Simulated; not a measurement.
CH10N2Si: results and run times by method

CH10N2Si has 14 atoms, and is taken here as neutral and with spin multiplicity 1. A run at the CCSD(T)/def2-TZVPP level (275 basis functions) needed 28 s, on 8 threads of an AMD EPYC 9R45 (Zen 5). Every run below took under a minute.

Neighbour distances include: Si–N 1.71 Å, Si–C 1.87 Å, Si–H 1.49 to 1.50 Å, N–H 1.01 to 1.02 Å. No bond of normal length joins CH7NSi and NH3, which come within 2.14 Å. The geometry need not be a minimum. Single points, run with an electronic-structure code. Hardware for each run: 8 threads of an AMD EPYC 9R45 (Zen 5).

Method     Basis                       Energy (hartree)  Correlation energy (hartree)  HOMO–LUMO gap (eV)  Wall time  Notes
BLYP-D4    def2-TZVPP (275 functions)  −443.17436        –                             –                   0.55 s
PBE-D4     def2-TZVPP (275 functions)  −442.88585        –                             –                   0.55 s
B97M-V     def2-TZVPP (275 functions)  −443.14375        –                             –                   1.4 s
r²SCAN-D4  def2-TZVPP (275 functions)  −443.11869        –                             –                   0.80 s
HF         STO-3G (34 functions)       −436.30257        –                             –                   0.10 s
B3LYP-D4   def2-TZVPP (275 functions)  −443.28433        –                             –                   0.65 s
PBE0-D4    def2-TZVPP (275 functions)  −442.93513        –                             7.19                0.70 s
ωB97M-V    def2-TZVPP (275 functions)  −443.12648        –                             –                   1.6 s
B2PLYP     def2-TZVPP (275 functions)  −442.98284        –                             –                   1.2 s      8 frozen orbitals
MP2        def2-QZVPP (541 functions)  −442.47604        −0.81980                      –                   5.0 s      8 frozen orbitals
RPA@PBE    def2-TZVPP (275 functions)  −442.90035        −1.30556                      –                   1.6 s      8 frozen orbitals
CCSD(T)    def2-TZVPP (275 functions)  −442.48601        −0.84692                      –                   28 s       8 frozen orbitals

At the same numerical settings on the same kind of machine, B2PLYP/def2-TZVPP took about 0.86 times as long as B97M-V/def2-TZVPP, RPA@PBE/def2-TZVPP about 1.1 times and CCSD(T)/def2-TZVPP about 19 times. A ratio under one can come from fewer iterations or a quieter host. No ratio to B97M-V/def2-TZVPP is drawn for B3LYP-D4/def2-TZVPP, PBE0-D4/def2-TZVPP or MP2/def2-QZVPP, because of different settings or a very short run.

The CCSD(T)/def2-TZVPP run was launched with:
    dft run in.yaml --threads 8 --pin off --events-out ev --progress --plain --max-ram 19148MiB

Each time is the wall time of a single run on a host shared with other jobs, which makes it rough. The times of the program are those of a development build of December 2026. Unless noted, its times include a search for a lower state from other starts. Results belong to these settings; their convergence is not shown here.
